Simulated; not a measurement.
How long does G₀W₀@PBE take for KAlO2?

The system is a crystal of composition KAlO2. A run at the G₀W₀@PBE level (4 atoms, 6×6×6 k mesh) took 30 min, on 2 threads of an Intel Xeon Platinum 8259CL (Cascade Lake).

Cell: 4 atoms, space group R-3m, edges of 6.216 Å, angles of 27.3°, 11.14 Å³ per atom. Single points, computed with an electronic-structure code. Settings: no spin polarisation.

Method    Basis        k mesh  Gap (eV)  Pressure (GPa)  Largest force (eV/Å)  Wall time  Hardware                                              Notes
PBE       PAW, 420 eV  8×8×8   4.65      –               –                     1.4 s      4 threads, Arm Neoverse V2                            also bands on a path, fields on a grid and Wannier functions
r²SCAN    PAW, 500 eV  8×8×8   5.28      –               –                     3.3 s      4 threads, Arm Neoverse V2                            also bands on a path, fields on a grid and Wannier functions
HSE06     PAW, 420 eV  6×6×6   6.38      −0.1            0.032                 36 s       4 threads, Arm Neoverse V2                            also forces, stress, bands on a path and fields on a grid
G₀W₀@PBE  PAW, 420 eV  6×6×6   7.16      –               –                     30 min     2 threads, Intel Xeon Platinum 8259CL (Cascade Lake)  307 empty bands; screening to 210 eV; contour deformation

No ratio to PBE is drawn for r²SCAN, HSE06 or G₀W₀@PBE, since the runs differ in hardware or settings. The 7.16 eV of G₀W₀@PBE is a quasiparticle gap; its starting point has 4.68 eV.

The G₀W₀@PBE run was launched with:
    dft run input.yaml --threads 2 --pin off --max-ram 3686MiB --backend cpu --events-out ev --progress --plain --runs-dir out

Each time is the wall time of a single run on a host shared with other jobs, which makes it rough. The times of the program are those of a development build of December 2026. Gaps are read on the k mesh, which can miss the band edges. The results hold for the settings shown, and need not be converged.
